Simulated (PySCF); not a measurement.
# The cost of calculations on C7H6F2O

C7H6F2O (SMILES Oc1ccc(C(F)F)cc1) has 16 atoms, and is taken here as neutral and with spin multiplicity 1. An NMR calculation at the PBE0/pcSseg-1 level (200 basis functions) finished in 89 s in PySCF, on 1 thread of an Intel Xeon at 2.5 GHz. Every run below took under five minutes.

Neighbour distances include: C–F 1.36 Å, C–O 1.35 Å, C–C 1.38 to 1.50 Å, O–H 0.97 Å. NMR calculations with field gradients, run with PySCF 2.14.0 (with in-house routines). Settings: density fitting.

| Method | Basis | Mean C shielding (ppm) | Mean H shielding (ppm) | HOMO–LUMO gap (eV) | Wall time | Hardware | Notes |
| --- | --- | --- | --- | --- | --- | --- | --- |
| PW91 | def2-SVP (170 functions) | 67.9 | 25.26 | 4.38 | 55 s | 1 thread, Intel Xeon Platinum 8375C (Ice Lake) | also a triplet excitation and fields on a grid |
| PBE0 | pcSseg-1 (200 functions) | 54.2 | 24.89 | 6.34 | 89 s | 1 thread, Intel Xeon at 2.5 GHz |  |

No ratio is drawn from the two times, since the runs differ in hardware and settings.

Times are wall-clock times, each measured once on a host shared with other jobs, which makes it rough. Results belong to these settings; their convergence is not shown here.
